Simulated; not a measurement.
# SiH6SeS at 12 levels of theory: results, times and hardware

SiH6SeS has 9 atoms, and is taken here as neutral and with spin multiplicity 1. A run at the CCSD(T)/def2-TZVPP level (216 basis functions) needed 96 s, on 4 threads of a virtual AMD Turin.

Neighbour distances include: Si–Se 2.65 Å, Si–S 2.44 Å, Se–H 1.47 Å, S–H 1.34 to 1.46 Å. The geometry comes from a search for a transition state. Single points, run with an electronic-structure code. Hardware for each run: 4 threads of a virtual AMD Turin.

| Method | Basis | Energy (hartree) | Correlation energy (hartree) | HOMO–LUMO gap (eV) | Wall time | Notes |
| --- | --- | --- | --- | --- | --- | --- |
| BLYP-D4 | def2-TZVPP (216 functions) | −3092.85810 | – | – | 2.4 s |  |
| PBE-D4 | def2-TZVPP (216 functions) | −3092.14299 | – | – | 2.5 s |  |
| B97M-V | def2-TZVPP (216 functions) | −3092.20500 | – | – | 7.5 s |  |
| r²SCAN-D4 | def2-TZVPP (216 functions) | −3092.75876 | – | – | 4.8 s |  |
| HF | STO-3G (42 functions) | −3055.70085 | – | – | 0.35 s |  |
| B3LYP-D4 | def2-TZVPP (216 functions) | −3092.91568 | – | – | 3.6 s |  |
| PBE0-D4 | def2-TZVPP (216 functions) | −3092.27951 | – | 4.96 | 3.6 s |  |
| ωB97M-V | def2-TZVPP (216 functions) | −3092.61684 | – | – | 9.0 s |  |
| PBE-QIDH | def2-TZVPP (216 functions) | −3091.78138 | – | – | 7.0 s | 19 frozen orbitals |
| MP2 | def2-QZVPP (409 functions) | −3090.78245 | −0.96315 | – | 27 s | 19 frozen orbitals |
| RPA@PBE | def2-TZVPP (216 functions) | −3090.77427 | −1.07902 | – | 4.6 s | 19 frozen orbitals |
| CCSD(T) | def2-TZVPP (216 functions) | −3090.45795 | −0.70644 | – | 96 s | 19 frozen orbitals |

At the same numerical settings on the same kind of machine, PBE-QIDH/def2-TZVPP took about 2.8 times as long as PBE-D4/def2-TZVPP, RPA@PBE/def2-TZVPP about 1.8 times and CCSD(T)/def2-TZVPP about 38 times. No ratio to PBE-D4/def2-TZVPP is drawn for MP2/def2-QZVPP, since the runs differ in settings.

The CCSD(T)/def2-TZVPP run was launched with `dft run in.yaml --threads 4 --pin off --events-out ev --progress --plain --max-ram 9574MiB`.

Each time is the wall time of a single run on a shared host, where other jobs can slow it. The times of the program are those of a development build of December 2026. Unless noted, its times include a search for a lower state from other starts. The results hold for the settings shown, and need not be converged.
